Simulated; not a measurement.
# The cost of calculations on C2H2FGa

C2H2FGa (SMILES C#[C][GaH][F]) has 6 atoms, and is taken here as neutral and with spin multiplicity 3, which need not be its ground state. A run at the PBE0/def2-TZVPD level (186 basis functions) finished in 86 s, on 1 thread of an Intel Xeon at 2.5 GHz (Skylake/Cascade Lake).

Neighbour distances include: Ga–F 1.76 Å, Ga–C 1.91 Å, C–C 1.22 Å, Ga–H 1.56 Å. Single point, computed with an electronic-structure code. Settings: def2-TZVPD (186 functions); unrestricted. PBE0 took 86 s on 1 thread of an Intel Xeon at 2.5 GHz (Skylake/Cascade Lake). Result: energy −2101.54387 hartree.

Another geometry was used too. Neighbour distances include: Ga–F 1.74 Å, Ga–C 1.95 Å, C–C 1.21 Å, Ga–H 1.53 Å. Single point, computed with an electronic-structure code. Settings: def2-SVP (84 functions); unrestricted; no search from other starts. r²SCAN-D4 took 9.9 s on 1 thread of an Intel Xeon at 2.5 GHz (Skylake/Cascade Lake). Result: energy −2101.42937 hartree.

The PBE0/def2-TZVPD run was launched with `dft run input.yaml --threads 1 --pin off --max-ram 2610MiB --events-out events.jsonl --progress --plain --runs-dir runs`.

Each time is the wall time of a single run on a shared host, where other jobs can slow it. The times of the program are those of a development build of December 2026. Unless noted, its times include a search for a lower state from other starts. Results belong to these settings; their convergence is not shown here.
